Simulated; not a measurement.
What PBE and CCSD(T) cost for Si9H13Cl

Si9H13Cl has 23 atoms, and is taken here as neutral and with spin multiplicity 1. A run at the CCSD(T)/def2-TZVPP level finished in 1.9 min, on one NVIDIA H100 GPU and 4 threads of an AMD EPYC 7R13 (Zen 3).

Neighbour distances: Si–Cl 2.64 Å, Si–Si 2.31 to 2.37 Å, Cl–H 1.35 Å, Si–H 1.49 to 1.50 Å. The geometry comes from a search for a transition state. Single points, run with an electronic-structure code. Settings: def2-TZVPP. Each run used one NVIDIA H100 GPU and 4 threads of an AMD EPYC 7R13 (Zen 3).

Method     Energy (hartree)  Dipole (D)  Wall time  Notes
LDA        −3061.61339       1.87        3.6 s      also forces
PBE-D4     −3072.08551       2.00        3.0 s      also forces
B97M-V     −3072.80179       2.29        4.3 s      also forces
r²SCAN-D4  −3073.31744       2.13        3.7 s      also forces
B3LYP-D4   −3073.81801       2.20        3.4 s      also forces
PBE0-D4    −3072.37131       2.19        4.9 s      also forces
ωB97M-V    −3073.31826       2.39        6.3 s      also forces
PBE-QIDH   −3071.46395       –           5.1 s
MP2        −3068.82121       –           3.7 s
CCSD(T)    −3069.03905       –           1.9 min

No ratio to PBE-D4 is drawn for the higher levels, because of different settings or a GPU on a shared host.

Each time is the wall time of a single run on a host shared with other jobs, which makes it rough. Other jobs may have used the GPU too. The times of the program are those of a development build of December 2026. Unless noted, its times include a search for a lower state from other starts. Results belong to these settings; their convergence is not shown here.
